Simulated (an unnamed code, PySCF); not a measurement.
# The cost of calculations on C4H8Ge

C4H8Ge (SMILES C#C[CH](C)[GeH3]) has 13 atoms, and is taken here as neutral and with spin multiplicity 1. A run at the CCSD(T)/def2-SVP level (128 basis functions) needed 26 s in the unnamed code, on 2 threads of an Intel Xeon Platinum 8375C (Ice Lake). Every run below took under a minute.

Neighbour distances: Ge–C 2.00 Å, C–C 1.22 to 1.54 Å, Ge–H 1.55 Å, C–H 1.08 to 1.11 Å. Single points, run with the unnamed code. Hardware for each run: 2 threads of an Intel Xeon Platinum 8375C (Ice Lake).

| Method | Basis | Energy (hartree) | Correlation energy (hartree) | Wall time | Notes |
| --- | --- | --- | --- | --- | --- |
| MP2 | def2-TZVPP (284 functions) | −2232.39604 | −0.92043 | 13 s | 13 frozen orbitals |
| CCSD(T) | def2-SVP (128 functions) | −2231.89395 | −0.85287 | 26 s | 13 frozen orbitals |

No ratio is drawn from the two times, since the runs differ in settings.

Another geometry was used too. Neighbour distances: Ge–C 2.00 Å, C–C 1.20 to 1.53 Å, Ge–H 1.49 to 1.50 Å, C–H 1.05 to 1.10 Å. Single point, run with PySCF 2.14.0 (with in-house routines). Settings: def2-TZVP (220 functions); density fitting. CAM-B3LYP result: energy −2234.24344 hartree, HOMO–LUMO gap 10.10 eV, dipole 0.75 D.

Neighbour distances: Ge–C 2.00 Å, C–C 1.20 to 1.53 Å, Ge–H 1.49 to 1.50 Å, C–H 1.05 to 1.10 Å. Single point, run with the unnamed code. Settings: def2-SVP (128 functions); no search from other starts. r²SCAN-D4 took 2.1 s on 2 threads of an Intel Xeon at 2.7 GHz. Result: energy −2233.67525 hartree.

The CCSD(T)/def2-SVP run was launched with `dft run input.yaml --threads 2 --pin off --max-ram 5220MiB --events-out events.jsonl --progress --plain --runs-dir runs`.

Each time is the wall time of a single run on a host shared with other jobs, which makes it rough. The unnamed code was a development build of December 2026, and later builds may differ in speed. Unless noted, its times include a search for a lower state from other starts. Results belong to these settings; their convergence is not shown here.
